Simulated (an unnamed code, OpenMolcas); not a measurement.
# Timings for BCl2: PBE and more

BCl2 has 3 atoms, and is taken here with a charge of +2 and with spin multiplicity 2.

Neighbour distances: B–Cl 1.57 Å. Single points, computed with OpenMolcas 26.06. Settings: STO-3G (23 functions); unrestricted. Each run used 1 thread of an Arm Neoverse V1.

| Method | Energy (hartree) | Wall time |
| --- | --- | --- |
| PBE | −933.44808 | 7.5 s |
| SVWN5 | −930.56733 | 6.3 s |
| r²SCAN | −933.85517 | 9.6 s |
| HF | −932.53987 | 2.0 s |
| B3LYP | −933.86938 | 7.5 s |
| M06-2X | −933.90974 | 8.7 s |
| PBE0 | −933.57785 | 6.3 s |

At the same numerical settings on the same kind of machine, r²SCAN took about 1.3 times as long as PBE, and PBE0 about 0.84 times. A ratio under one can come from fewer iterations or a quieter host.

Another geometry was used too. Neighbour distances: B–Cl 1.61 Å. Single point, run with the unnamed code. Settings: 6-31G* (53 functions); unrestricted; MP2 (11 frozen orbitals). Result: energy −943.00095 hartree, correlation energy −0.30693 hartree.

⟨S²⟩ of the unrestricted determinant reaches 0.92, against 0.75 for a pure spin state.

The MP2/6-31G* run was launched with `dft run run.yaml --threads 1 --pin off --max-ram 3480MiB --events-out events.jsonl --progress --plain --runs-dir runs`.

Times are wall-clock times, each measured once on a host shared with other jobs, which makes it rough. Results belong to these settings; their convergence is not shown here.
